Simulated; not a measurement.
# How long does CCSD(T) take for Ga4P4H14?

Ga4P4H14 has 22 atoms, and is taken here as neutral and with spin multiplicity 1. A run at the CCSD(T)/def2-SVP level (270 basis functions) needed 6.5 s, on one NVIDIA H100 GPU and 2 threads of an AMD EPYC 7R13 (Zen 3), building on an earlier run. Every run below took under ten seconds.

Neighbour distances: Ga–P 2.39 to 2.48 Å, Ga–H 1.57 to 1.58 Å, P–H 1.43 Å. Single points, computed with an electronic-structure code. Settings: no search from other starts; started from an earlier run. Each one ran with one NVIDIA H100 GPU and 2 threads of an AMD EPYC 7R13 (Zen 3).

| Method | Basis | Energy (hartree) | Correlation energy (hartree) | HOMO–LUMO gap (eV) | Dipole (D) | Wall time | Notes |
| --- | --- | --- | --- | --- | --- | --- | --- |
| PBE-D4 | def2-SVP (270 functions) | −9070.14511 | – | 4.59 | – | 2.6 s |  |
| r²SCAN-D4 | def2-TZVP (424 functions) | −9073.26923 | – | 4.79 | 4.53 | 8.0 s | density fitting; also forces |
| PBE0-D4 | def2-SVP (270 functions) | −9070.45002 | – | 6.44 | – | 3.4 s |  |
| MP2 | def2-TZVP (424 functions) | −9065.79289 | −1.55922 | – | – | 3.3 s | 56 frozen orbitals |
| RPA@PBE | def2-TZVP (424 functions) | −9066.66829 | −2.62642 | – | – | 5.5 s | 56 frozen orbitals |
| CCSD(T) | def2-SVP (270 functions) | −9064.29670 | −1.52115 | – | – | 6.5 s | 56 frozen orbitals |

No ratio to PBE-D4/def2-SVP is drawn for the higher levels, because of different settings or a start from an earlier run.

The CCSD(T)/def2-SVP run was launched with `dft run in.yaml --threads 2 --pin off --events-out ev --progress --plain --max-ram 22528MiB --backend cuda --devices 0, --max-vram 18GiB`.

Times are wall-clock times, each measured once on a shared host, where other jobs can slow it. Other jobs may have used the GPU too. The times of the program are those of a development build of December 2026. The results hold for the settings shown, and need not be converged.
